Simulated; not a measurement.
# C4H13GaN2O at 2 levels of theory: results, times and hardware

C4H13GaN2O has 21 atoms, and is taken here with a charge of −1 and with spin multiplicity 2. A run at the r²SCAN/pcseg-2 level (435 basis functions) needed 8.1 s, on one NVIDIA H100 GPU and 4 threads of an AMD EPYC 7R13 (Zen 3). Every run below took under a minute.

Neighbour distances include: Ga–O 1.79 Å, Ga–N 1.81 to 1.82 Å, C–N 1.44 Å, O–H 0.96 Å. Single point with forces, run with an electronic-structure code. Settings: pcseg-2 (435 functions); unrestricted; no search from other starts. r²SCAN took 8.1 s on one NVIDIA H100 GPU and 4 threads of an AMD EPYC 7R13 (Zen 3). Result: energy −2269.78988 hartree.

Another geometry was used too. Neighbour distances include: Ga–O 1.88 Å, Ga–N 1.90 to 1.91 Å, C–N 1.51 Å, O–H 1.01 Å. The geometry need not be a minimum. Single point, run with an electronic-structure code. Settings: x2c-TZVPPall (447 functions); unrestricted. wPBEh took 28 s on one NVIDIA H100 GPU and 4 threads of an AMD EPYC 7R13 (Zen 3). Result: energy −2288.49335 hartree.

The r²SCAN/pcseg-2 run was launched with `dft run in.yaml --threads 4 --pin off --events-out ev --progress --plain --max-ram 41984MiB --backend cuda --devices 0, --max-vram 37GiB`.

Each time is the wall time of a single run on a host shared with other jobs, which makes it rough. Other jobs may have used the GPU too. The program was a development build of December 2026, and later builds may differ in speed. Unless noted, its times include a search for a lower state from other starts. The results hold for the settings shown, and need not be converged.
